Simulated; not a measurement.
Timings for TaHCl2: PBE, CCSDT(Q) and more

TaHCl2 has 4 atoms, and is taken here as neutral and with spin multiplicity 1. A run at the CCSDT(Q)/def2-SVP level (73 basis functions) needed 23 s, on one NVIDIA H100 GPU and 2 threads of an AMD EPYC 7R13 (Zen 3).

Neighbour distances: Ta–Cl 2.25 Å, Ta–H 1.77 Å. Single points, computed with an electronic-structure code. Settings: def2-SVP (73 functions); core potential.

Method    Energy (hartree)  Correlation energy (hartree)  Wall time  Hardware                                            Notes
PBE       −977.42168        –                             29 s       1 thread, AMD EPYC 7R13 (Zen 3)                     unrestricted
B97M-V    −977.53737        –                             1.7 min    1 thread, AMD EPYC 7R13 (Zen 3)                     unrestricted
r²SCAN    −977.74870        –                             73 s       1 thread, AMD EPYC 7R13 (Zen 3)                     unrestricted
HF        −975.75801        –                             10 s       1 thread, AMD EPYC 7R13 (Zen 3)                     unrestricted
B3LYP     −977.82355        –                             15 s       1 thread, AMD EPYC 7R13 (Zen 3)                     unrestricted
PBE0      −977.45577        –                             15 s       1 thread, AMD EPYC 7R13 (Zen 3)                     unrestricted
ωB97M-V   −977.63750        –                             61 s       1 thread, AMD EPYC 7R13 (Zen 3)                     unrestricted
B2PLYP    −977.28347        –                             16 s       1 thread, AMD EPYC 7R13 (Zen 3)                     14 frozen orbitals; unrestricted
RPA@PBE   −976.34547        −0.63559                      34 s       1 thread, AMD EPYC 7R13 (Zen 3)                     14 frozen orbitals; unrestricted
CCSD(T)   −976.16381        −0.42724                      9.5 s      1 thread, AMD EPYC 7R13 (Zen 3)                     14 frozen orbitals
CCSDT(Q)  −976.16637        −0.42980                      23 s       1 × NVIDIA H100 + 2 threads, AMD EPYC 7R13 (Zen 3)  14 frozen orbitals

No ratio to PBE is drawn for the higher levels, because of different hardware or settings or searches for a lower state. ⟨S²⟩ of the unrestricted determinant reaches 0.94, against 0.00 for a pure spin state. CCSDT(Q) lies 2.56 millihartree below CCSD(T). A busy host probably lengthened the run of CCSDT(Q).

The CCSDT(Q) run was launched with:
    dft run in.yaml --threads 2 --pin off --events-out ev --progress --plain --max-ram 24576MiB --backend cuda --devices 0, --max-vram 18GiB

Each time is the wall time of a single run on a shared host, where other jobs can slow it. Other jobs may have used the GPU too. The program was a development build of December 2026, and later builds may differ in speed. Unless noted, its times include a search for a lower state from other starts. Results belong to these settings; their convergence is not shown here.
